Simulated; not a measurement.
Timings for C10H12N2: PBE, MP2 and more

C10H12N2 (SMILES Cn1cccc1-c1cccn1C) has 24 atoms, and is taken here as neutral and with spin multiplicity 1. A run at the MP2/def2-SVP level (228 basis functions) needed 6.5 s, on 6 threads of an Intel Xeon at 2.7 GHz, building on an earlier run. Every run below took under a minute.

Neighbour distances: C–N 1.37 to 1.45 Å, C–C 1.38 to 1.45 Å, C–H 1.09 to 1.10 Å. Single points, run with an electronic-structure code. Settings: no search from other starts. Each one ran with 6 threads of an Intel Xeon at 2.7 GHz.

Method     Basis                      Energy (hartree)  Correlation energy (hartree)  HOMO–LUMO gap (eV)  Dipole (D)  Wall time  Notes
PBE-D4     def2-TZVP (444 functions)  −497.34450        –                             3.73                1.46        9.5 s      started from an earlier run; also forces
r²SCAN-D4  def2-TZVP (444 functions)  −497.67061        –                             3.99                1.47        14 s       started from an earlier run; also forces
B3LYP-D4   def2-TZVP (444 functions)  −497.99803        –                             5.06                –           13 s       started from an earlier run
HSE06-D4   cc-pVDZ (228 functions)    −497.21867        –                             –                   –           4.3 s
PBE0-D4    def2-TZVP (444 functions)  −497.38383        –                             5.45                –           16 s       started from an earlier run
B2PLYP     def2-TZVP (444 functions)  −497.50630        –                             –                   –           26 s       12 frozen orbitals; started from an earlier run
MP2        def2-SVP (228 functions)   −495.84303        −1.67492                      –                   –           6.5 s      12 frozen orbitals; started from an earlier run

No ratio to PBE-D4/def2-TZVP is drawn for the higher levels, because of different settings or a start from an earlier run.

The MP2/def2-SVP run was launched with:
    dft run in.yaml --threads 6 --pin off --events-out ev --progress --plain --max-ram 7833MiB

Times are wall-clock times, each measured once on a host shared with other jobs, which makes it rough. The times of the program are those of a development build of December 2026. Results belong to these settings; their convergence is not shown here.
